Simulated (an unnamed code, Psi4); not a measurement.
Timings for CBrO: mPWPW and PBE0

CBrO has 3 atoms, and is taken here as neutral and with spin multiplicity 2. A run at the PBE0/def2-TZVPD level (134 basis functions) finished in 9.3 s in the unnamed code, on 2 threads of an AMD EPYC (Zen 3).

Neighbour distances: C–Br 2.24 Å, C–O 1.22 Å. Single point, run with the unnamed code. Settings: def2-TZVPD (134 functions); unrestricted. PBE0 took 9.3 s on 2 threads of an AMD EPYC (Zen 3). Result: energy −2687.03988 hartree.

Another geometry was used too. Neighbour distances: C–Br 1.71 Å, C–O 1.12 Å. Single point, run with Psi4 1.11. Settings: cc-pVTZ-DK (103 functions); unrestricted; DKH2; density fitting; mPWPW. Result: energy −2719.71126 hartree, dipole 2.14 D.

The PBE0/def2-TZVPD run was launched with:
    dft run input.yaml --threads 2 --pin off --max-ram 4350MiB --events-out events.jsonl --progress --plain --runs-dir runs

Times are wall-clock times, each measured once on a shared host, where other jobs can slow it. The unnamed code was a development build of December 2026, and later builds may differ in speed. Unless noted, its times include a search for a lower state from other starts. The results hold for the settings shown, and need not be converged.
